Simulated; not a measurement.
# The cost of calculations on ZrMo3

The system is a crystal of composition ZrMo3. A relaxation of cell and atoms at the r²SCAN level (8 atoms, 4×4×4 k mesh) needed 43 s, on 1 thread of an Intel Xeon Platinum 8375C (Ice Lake).

Starting cell: 8 atoms, space group Pm-3n, edges of 4.942 Å, angles of 90°, 15.09 Å³ per atom. Relaxations of cell and atoms, computed with an electronic-structure code. Settings: a 4×4×4 k mesh; no spin polarisation.

| Method | Basis | Relaxed volume (Å³/atom) | Gap (eV) | Wall time | Hardware |
| --- | --- | --- | --- | --- | --- |
| PBE | PAW, 420 eV | 17.47 | none | 69 s | 1 thread, Intel Xeon at 2.5 GHz (Skylake/Cascade Lake) |
| r²SCAN | PAW, 500 eV | 17.35 | none | 43 s | 1 thread, Intel Xeon Platinum 8375C (Ice Lake) |

No cost ratio is given, since the runs differ in hardware and settings.

The r²SCAN run was launched with `dft run input.yaml --threads 1 --pin off --max-ram 2560MiB --backend cpu --events-out ev --progress --plain --runs-dir out`.

Each time is the wall time of a single run on a shared host, where other jobs can slow it. The program was a development build of December 2026, and later builds may differ in speed. Results belong to these settings; their convergence is not shown here.
